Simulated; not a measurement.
Timings for CClGeN: PBE, CCSD(T) and more

CClGeN has 4 atoms, and is taken here as neutral and with spin multiplicity 1. A run at the CCSD(T)/def2-SVP level (78 basis functions) finished in 6.0 s, on 1 thread of an Arm Neoverse V1.

Neighbour distances: Ge–Cl 2.19 Å, Ge–C 1.99 Å, C–N 1.17 Å. Single points, computed with an electronic-structure code. Settings: def2-SVP (78 functions). Each one ran with 1 thread of an Arm Neoverse V1.

Method   Energy (hartree)  Correlation energy (hartree)  Wall time  Notes
PBE      −2628.98789       –                             1.5 s
SVWN5    −2624.17951       –                             0.91 s
r²SCAN   −2629.50446       –                             4.2 s
HF       −2626.72140       –                             1.0 s
B3LYP    −2629.65359       –                             2.3 s
PBE0-D4  −2629.07346       –                             2.3 s
ωB97M-V  −2629.44155       –                             11 s
B2PLYP   −2628.98810       –                             3.9 s      16 frozen orbitals
MP2      −2627.33179       −0.61039                      1.5 s      16 frozen orbitals
RPA@PBE  −2627.59364       −0.91814                      3.6 s      16 frozen orbitals
CCSD(T)  −2627.36921       −0.64781                      6.0 s      16 frozen orbitals

On like hardware and at like settings, ωB97M-V took about 7.4 times as long as PBE, B2PLYP about 2.6 times and MP2 about as long. No ratio to PBE is drawn for RPA@PBE or CCSD(T), since the runs differ in settings. MP2 gives 94 % of the correlation energy of CCSD(T).

The CCSD(T) run was launched with:
    dft run job.yaml --threads 1 --pin off --max-ram 3480MiB --events-out events.jsonl --progress --plain --runs-dir runs

Each time is the wall time of a single run on a host shared with other jobs, which makes it rough. The program was a development build of December 2026, and later builds may differ in speed. Unless noted, its times include a search for a lower state from other starts. The results hold for the settings shown, and need not be converged.
